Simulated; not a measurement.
# CH5GaInN at 4 levels of theory: results, times and hardware

CH5GaInN has 9 atoms, and is taken here as neutral and with spin multiplicity 1. A run at the CCSD(T)/def2-SVP level (111 basis functions) finished in 11 s, on 2 threads of an Intel Xeon 6975P-C (Granite Rapids).

Neighbour distances include: In–N 2.20 Å, Ga–N 1.85 Å, C–N 1.47 Å, Ga–H 1.58 to 1.59 Å. Single points, run with an electronic-structure code. Settings: core potential. Hardware for each run: 2 threads of an Intel Xeon 6975P-C (Granite Rapids).
- PBE0 (def2-TZVPD, 229 functions; also forces): 7.5 s; energy −2210.53374 hartree, HOMO–LUMO gap 4.66 eV, dipole 1.67 D
- MP2 (def2-TZVPP, 230 functions; 15 frozen orbitals): 6.3 s; energy −2208.63162 hartree, correlation energy −0.90229 hartree
- CCSD(T) (def2-SVP, 111 functions; 15 frozen orbitals): 11 s; energy −2208.03128 hartree, correlation energy −0.66146 hartree

No ratio to PBE0/def2-TZVPD is drawn for MP2/def2-TZVPP or CCSD(T)/def2-SVP, since the runs differ in settings.

Another geometry was used too. Neighbour distances include: In–N 2.18 Å, Ga–N 1.83 Å, C–N 1.47 Å, Ga–H 1.58 Å. Single point, run with an electronic-structure code. Settings: def2-SVP (111 functions); no search from other starts; core potential. r²SCAN-D4 took 1.8 s on 2 threads of an Intel Xeon 6975P-C (Granite Rapids). Result: energy −2210.54633 hartree, HOMO–LUMO gap 3.18 eV.

The CCSD(T)/def2-SVP run was launched with `dft run input.yaml --threads 2 --pin off --max-ram 4350MiB --events-out events.jsonl --progress --plain --runs-dir runs`.

Each time is the wall time of a single run on a shared host, where other jobs can slow it. The times of the program are those of a development build of December 2026. Unless noted, its times include a search for a lower state from other starts. Results belong to these settings; their convergence is not shown here.
